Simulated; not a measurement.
# GaBGeSiH4 at 2 levels of theory: results, times and hardware

GaBGeSiH4 has 8 atoms, and is taken here as neutral and with spin multiplicity 1. A run at the r²SCAN-D4/def2-SVP level (116 basis functions) finished in 1.3 s, on 2 threads of an Intel Xeon 6975P-C (Granite Rapids).

Neighbour distances include: Ge–Si 2.69 Å, Ga–Si 2.71 Å, B–Ge 2.20 Å, B–Si 1.96 Å. Single points, computed with an electronic-structure code. Each one ran with 2 threads of an Intel Xeon 6975P-C (Granite Rapids).
- r²SCAN-D4 (def2-SVP, 116 functions; no search from other starts): 1.3 s; energy −4317.84093 hartree, HOMO–LUMO gap 1.48 eV
- HF (STO-3G, 54 functions): 1.8 s; energy −4264.73252 hartree

No ratio is drawn from the two times, since the runs differ in settings.

The r²SCAN-D4/def2-SVP run was launched with `dft run input.yaml --threads 2 --pin off --max-ram 4350MiB --events-out events.jsonl --progress --plain --runs-dir runs`.

Each time is the wall time of a single run on a shared host, where other jobs can slow it. The program was a development build of December 2026, and later builds may differ in speed. Unless noted, its times include a search for a lower state from other starts. The results hold for the settings shown, and need not be converged.
